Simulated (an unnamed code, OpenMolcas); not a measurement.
# What CCSD(T) cost for SiN2H5OF

SiN2H5OF (SMILES N[Si](N)(O)F) has 10 atoms, and is taken here as neutral and with spin multiplicity 1. A run at the CCSD(T)/def2-TZVPP level (236 basis functions) finished in 2.1 min in the unnamed code, on 4 threads of an Arm Neoverse V1.

Neighbour distances include: Si–F 1.60 Å, Si–O 1.64 Å, Si–N 1.68 to 1.69 Å, O–H 0.96 Å. Single points, computed with the unnamed code. Hardware for each run: 4 threads of an Arm Neoverse V1.

| Method | Basis | Energy (hartree) | Correlation energy (hartree) | HOMO–LUMO gap (eV) | Dipole (D) | Wall time | Notes |
| --- | --- | --- | --- | --- | --- | --- | --- |
| LDA | def2-TZVPP (236 functions) | −574.18321 | – | 6.09 | – | 1.1 s |  |
| BLYP-D4 | def2-TZVPP (236 functions) | −577.37432 | – | 5.86 | – | 1.8 s |  |
| B97M-V | def2-TZVPP (236 functions) | −577.26969 | – | 6.67 | – | 6.5 s |  |
| r²SCAN-D4 | def2-TZVPP (236 functions) | −577.26195 | – | 7.10 | 1.11 | 3.7 s | also forces |
| HSE06-D4 | def2-TZVPP (236 functions) | −576.98181 | – | 7.64 | – | 2.6 s |  |
| PBE0-D4 | def2-TZVPP (236 functions) | −577.00174 | – | 8.41 | – | 2.4 s |  |
| r²SCAN0-D4 | def2-TZVPP (236 functions) | −577.22122 | – | 9.14 | – | 3.8 s |  |
| PBE-QIDH | def2-TZVPP (236 functions) | −576.88324 | – | – | – | 4.2 s | 9 frozen orbitals |
| MP2 | def2-QZVPP (448 functions) | −576.54794 | −1.11929 | – | – | 17 s | 9 frozen orbitals |
| RPA@PBE | def2-TZVPP (236 functions) | −576.94457 | −1.59718 | – | – | 4.5 s | 9 frozen orbitals |
| CCSD(T) | def2-TZVPP (236 functions) | −576.49465 | −1.09007 | – | – | 2.1 min | 9 frozen orbitals |

At the same numerical settings on the same kind of machine, PBE-QIDH/def2-TZVPP took about 4.0 times as long as LDA/def2-TZVPP, RPA@PBE/def2-TZVPP about 4.2 times and CCSD(T)/def2-TZVPP about 120 times. No ratio to LDA/def2-TZVPP is drawn for r²SCAN-D4/def2-TZVPP or MP2/def2-QZVPP, since the runs differ in settings.

Neighbour distances include: Si–F 1.60 Å, Si–O 1.64 Å, Si–N 1.68 to 1.69 Å, O–H 0.96 Å. Single points, run with OpenMolcas 26.06. Settings: cc-pVDZ (99 functions). Each one ran with 1 thread of an AMD EPYC 7R43 (Zen 3).

| Method | Energy (hartree) | Correlation energy (hartree) | HOMO–LUMO gap (eV) | Dipole (D) | Notes |
| --- | --- | --- | --- | --- | --- |
| PBE | −576.77612 | – | 6.25 | 1.17 | also forces |
| r²SCAN | −577.08434 | – | 7.42 | 1.19 | also forces |
| HF | −575.23507 | – | 15.90 | 1.29 | also forces |
| PBE0 | −576.82278 | – | 8.82 | 1.22 | also forces |
| B2PLYP | −576.87340 | – | – | – | 9 frozen orbitals |
| MP2 | −576.04086 | −0.80579 | – | – | 9 frozen orbitals |
| CCSD(T) | −576.08868 | −0.85361 | – | – | 9 frozen orbitals; Cholesky decomposition |

The CCSD(T)/def2-TZVPP run was launched with `dft run in.yaml --threads 4 --pin off --events-out ev --progress --plain --max-ram 10444MiB`.

Times are wall-clock times, each measured once on a shared host, where other jobs can slow it. The unnamed code was a development build of December 2026, and later builds may differ in speed. Unless noted, its times include a search for a lower state from other starts. The results hold for the settings shown, and need not be converged.
